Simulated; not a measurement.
# C6H9NS: results and run times by method

C6H9NS (SMILES NC1=CCCC(S)=C1) has 17 atoms, and is taken here as neutral and with spin multiplicity 1. A run at the CCSD(T)/def2-SVP level (161 basis functions) took 2.8 min, on 2 threads of an Intel Xeon at 2.5 GHz (Skylake/Cascade Lake).

Neighbour distances include: C–S 1.76 Å, C–N 1.39 Å, C–C 1.35 to 1.52 Å, S–H 1.35 Å. Single points, run with an electronic-structure code. Hardware for each run: 2 threads of an Intel Xeon at 2.5 GHz (Skylake/Cascade Lake).

| Method | Basis | Energy (hartree) | Correlation energy (hartree) | Wall time | Notes |
| --- | --- | --- | --- | --- | --- |
| MP2 | def2-TZVPP (385 functions) | −685.87555 | −1.36251 | 69 s | 12 frozen orbitals |
| CCSD(T) | def2-SVP (161 functions) | −685.27939 | −1.22140 | 2.8 min | 12 frozen orbitals |

No ratio is drawn from the two times, since the runs differ in settings.

Another geometry was used too. Neighbour distances include: C–S 1.77 Å, C–N 1.39 Å, C–C 1.34 to 1.53 Å, S–H 1.33 Å. Single point, computed with an electronic-structure code. Settings: def2-SVP (161 functions); no search from other starts. r²SCAN-D4 took 6.6 s on 2 threads of an Intel Xeon at 2.5 GHz (Skylake/Cascade Lake). Result: energy −686.44161 hartree, HOMO–LUMO gap 3.18 eV.

The CCSD(T)/def2-SVP run was launched with `dft run input.yaml --threads 2 --pin off --max-ram 5220MiB --events-out events.jsonl --progress --plain --runs-dir runs`.

Times are wall-clock times, each measured once on a shared host, where other jobs can slow it. The times of the program are those of a development build of December 2026. Unless noted, its times include a search for a lower state from other starts. Results belong to these settings; their convergence is not shown here.
